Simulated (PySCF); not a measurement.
# Timings for C8H12: OLYP and PBE0

C8H12 (SMILES C=C=C(C)C1CCC1) has 20 atoms, and is taken here as neutral and with spin multiplicity 1. A TDDFT calculation at the PBE0/def2-SVPD level (256 basis functions) took 56 s in PySCF, on 1 thread of an Intel Xeon Platinum 8488C (Sapphire Rapids).

Neighbour distances: C–C 1.30 to 1.55 Å, C–H 1.08 to 1.09 Å. TDDFT calculation with polarisability, run with PySCF 2.14.0 (with in-house routines). Settings: def2-SVPD (256 functions); density fitting. PBE0 (6 singlets and 2 triplets) took 56 s on 1 thread of an Intel Xeon Platinum 8488C (Sapphire Rapids). Result: lowest singlet excitation 5.56 eV, HOMO–LUMO gap 7.36 eV.

Neighbour distances: C–C 1.30 to 1.55 Å, C–H 1.08 to 1.09 Å. TDDFT calculation with polarisability, computed with PySCF 2.14.0 (with in-house routines). Settings: def2-SVPD (256 functions); density fitting. OLYP (1 singlet and 2 triplets; Tamm–Dancoff) took 57 s on 1 thread of an Arm Neoverse V1. Result: lowest singlet excitation 5.33 eV, HOMO–LUMO gap 5.24 eV.

Times are wall-clock times, each measured once on a host shared with other jobs, which makes it rough. The results hold for the settings shown, and need not be converged.
